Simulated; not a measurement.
The cost of calculations on Cu32HO16

The system is a supercell of composition Cu32HO16 with a charge of −1 per cell. A run at the HSE06 level (49 atoms, 1×1×1 shifted k mesh) needed 17 s, on one NVIDIA GB200 GPU and 8 threads of an Arm Neoverse V2. Every run below took under a minute.

Cell: 49 atoms, edges of 8.445 Å, angles of 90°, 12.29 Å³ per atom. Single point with forces, populations and analysis of states, run with an electronic-structure code. Settings: plane waves to 420 eV with PAW; a 1×1×1 shifted k mesh; no spin polarisation; symmetry off. HSE06 took 17 s on one NVIDIA GB200 GPU and 8 threads of an Arm Neoverse V2. Result: gap 1.73 eV, largest force 0.367 eV/Å.

At one k point in this cell, the results of HSE06 may be off.

Starting cell: 49 atoms, edges of 8.445 Å, angles of 90°, 12.29 Å³ per atom. Its atoms' positions may differ from those above. Relaxation of the atoms, run with an electronic-structure code. Further output: populations. Settings: plane waves to 420 eV with PAW; a 1×1×1 shifted k mesh; no spin polarisation; symmetry off. PBEsol took 17 s on one NVIDIA GB200 GPU and 8 threads of an Arm Neoverse V2. Result: gap 0.59 eV.

The HSE06 run was launched with:
    dft run in.yaml --threads 8 --pin off --max-ram 118750MiB --runs-dir r --events-out ev --progress --plain --backend cuda --devices 0, --max-vram 170GiB

Each time is the wall time of a single run on a host shared with other jobs, which makes it rough. Other jobs may have used the GPU too. The times of the program are those of a development build of December 2026. Gaps lie between the cell's highest filled and lowest empty level on the k mesh. The 1×1×1 mesh is coarse, and a denser one would cost more. The results hold for the settings shown, and need not be converged.
